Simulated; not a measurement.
# GeSiH5Br: results and run times by method

GeSiH5Br (SMILES [GeH3][SiH2]Br) has 8 atoms, and is taken here as neutral and with spin multiplicity 1. A run at the CCSD(T)/def2-TZVP level (163 basis functions) finished in 33 s, on 2 threads of an Intel Xeon Platinum 8488C (Sapphire Rapids).

Neighbour distances: Si–Br 2.24 Å, Ge–Si 2.38 Å, Ge–H 1.54 Å, Si–H 1.49 Å. Single points, computed with an electronic-structure code. Each run used 2 threads of an Intel Xeon Platinum 8488C (Sapphire Rapids).

| Method | Basis | Energy (hartree) | Correlation energy (hartree) | HOMO–LUMO gap (eV) | Dipole (D) | Wall time | Notes |
| --- | --- | --- | --- | --- | --- | --- | --- |
| PBE0 | def2-TZVPD (199 functions) | −4943.02180 | – | 7.14 | 1.40 | 6.0 s | also forces |
| CCSD(T) | def2-TZVP (163 functions) | −4940.39103 | −0.70969 | – | – | 33 s | 23 frozen orbitals |

No ratio is drawn from the two times, since the runs differ in settings.

Another geometry was used too. Neighbour distances: Si–Br 2.22 Å, Ge–Si 2.33 Å, Ge–H 1.50 Å, Si–H 1.46 Å. Single point, computed with an electronic-structure code. Settings: def2-SVP (107 functions); no search from other starts. r²SCAN-D4 took 1.0 s on 2 threads of an Intel Xeon Platinum 8488C (Sapphire Rapids). Result: energy −4942.98409 hartree.

The CCSD(T)/def2-TZVP run was launched with `dft run input.yaml --threads 2 --pin off --max-ram 4350MiB --events-out events.jsonl --progress --plain --runs-dir runs`.

Each time is the wall time of a single run on a host shared with other jobs, which makes it rough. The program was a development build of December 2026, and later builds may differ in speed. Unless noted, its times include a search for a lower state from other starts. Results belong to these settings; their convergence is not shown here.
